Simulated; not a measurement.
# What PBEsol and HSE06 cost for Li63ZrO32

The system is a supercell of composition Li63ZrO32 with a charge of +2 per cell. A run at the HSE06 level (96 atoms, 1×1×1 shifted k mesh) needed 23 s, on one NVIDIA GB200 GPU and 8 threads of an Arm Neoverse V2. Every run below took under a minute.

Cell: 96 atoms, edges of 9.160 Å, angles of 90°, 8.01 Å³ per atom. Single point with forces, populations and analysis of states, computed with an electronic-structure code. Settings: plane waves to 420 eV with PAW; a 1×1×1 shifted k mesh; spin-polarised; symmetry off. HSE06 took 23 s on one NVIDIA GB200 GPU and 8 threads of an Arm Neoverse V2. Result: gap 2.24 eV, largest force 0.149 eV/Å, net moment 1.00 μB.

Starting cell: 96 atoms, edges of 9.160 Å, angles of 90°, 8.01 Å³ per atom. Its atoms' positions may differ from those above. Relaxation of the atoms, computed with an electronic-structure code. Further output: populations. Settings: plane waves to 420 eV with PAW; a 1×1×1 shifted k mesh; spin-polarised; symmetry off. PBEsol took 8.3 s on one NVIDIA GB200 GPU and 8 threads of an Arm Neoverse V2. Result: gap 0.88 eV, net moment 1.00 μB.

The HSE06 run was launched with `dft run in.yaml --threads 8 --pin off --max-ram 118750MiB --runs-dir r --events-out ev --progress --plain --backend cuda --devices 0, --max-vram 170GiB`.

Each time is the wall time of a single run on a host shared with other jobs, which makes it rough. Other jobs may have used the GPU too. The times of the program are those of a development build of December 2026. With spin, its times can include a search for a lower state. Gaps lie between the cell's highest filled and lowest empty level on the k mesh. The results hold for the settings shown, and need not be converged.
